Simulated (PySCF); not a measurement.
# Timings for C7H9NO: WP04 and PBE0

C7H9NO (SMILES COC12CC1CC2C#N) has 18 atoms, and is taken here as neutral and with spin multiplicity 1. An NMR calculation at the PBE0/pcSseg-1 level (198 basis functions) took 46 s in PySCF, on 1 thread of an Intel Xeon Platinum 8259CL (Cascade Lake). Every run below took under a minute.

Neighbour distances: C–O 1.37 to 1.42 Å, C–N 1.14 Å, C–C 1.43 to 1.55 Å, C–H 1.08 to 1.09 Å. NMR calculations with field gradients, computed with PySCF 2.14.0 (with in-house routines). Settings: pcSseg-1 (198 functions); density fitting. Each one ran with 1 thread of an Intel Xeon Platinum 8259CL (Cascade Lake).
- PBE0: 46 s; mean C shielding 136.2 ppm, mean H shielding 29.33 ppm, HOMO–LUMO gap 8.37 eV
- WP04 (also fields on a grid): 57 s; mean C shielding 122.9 ppm, mean H shielding 29.64 ppm, HOMO–LUMO gap 7.35 eV

No cost ratio is given, since the runs differ in settings.

Times are wall-clock times, each measured once on a shared host, where other jobs can slow it. Results belong to these settings; their convergence is not shown here.
